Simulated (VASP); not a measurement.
# UCr4Al8 at 2 levels of theory: results, times and hardware

The system is a crystal of composition UCr4Al8. A run at the r²SCAN level (13 atoms, 4×4×4 k mesh) took 24 min in VASP, with 1 MPI rank on an Intel Xeon 6975P-C (Granite Rapids).

Cell: 13 atoms, space group I4/mmm, edges of 5.113, 6.804 and 6.804 Å, angles of 98.1°, 112.1° and 67.9°, 15.63 Å³ per atom. Single point with forces, stress and fields on a grid, computed with VASP 6.6.1. Settings: plane waves to 500 eV with PAW (Al, Cr_pv, U); a 4×4×4 k mesh; no spin polarisation. revPBE took 5.1 min with 1 MPI rank on an AMD EPYC 7R43 (Zen 3). Result: no gap, pressure −2.8 GPa, largest force 0.237 eV/Å.

Another cell: 13 atoms, space group I4/mmm, edges of 6.862 Å, angles of 98.1°, 98.1° and 135.9°, 16.04 Å³ per atom. Single point with forces, stress and fields on a grid, run with VASP 6.6.1. Settings: plane waves to 800 eV with PAW (Al, Cr_pv, U); a 4×4×4 k mesh; no spin polarisation. r²SCAN took 24 min with 1 MPI rank on an Intel Xeon 6975P-C (Granite Rapids). Result: no gap, pressure −10.2 GPa, largest force 0.318 eV/Å.

The time of r²SCAN includes a first step with PBE, which took 9.3 min.

Each step of the r²SCAN run was launched with `mpirun -np 1 vasp_std > vasp.out`.

Times are wall-clock times, each measured once on a shared host, where other jobs can slow it. The results hold for the settings shown, and need not be converged.
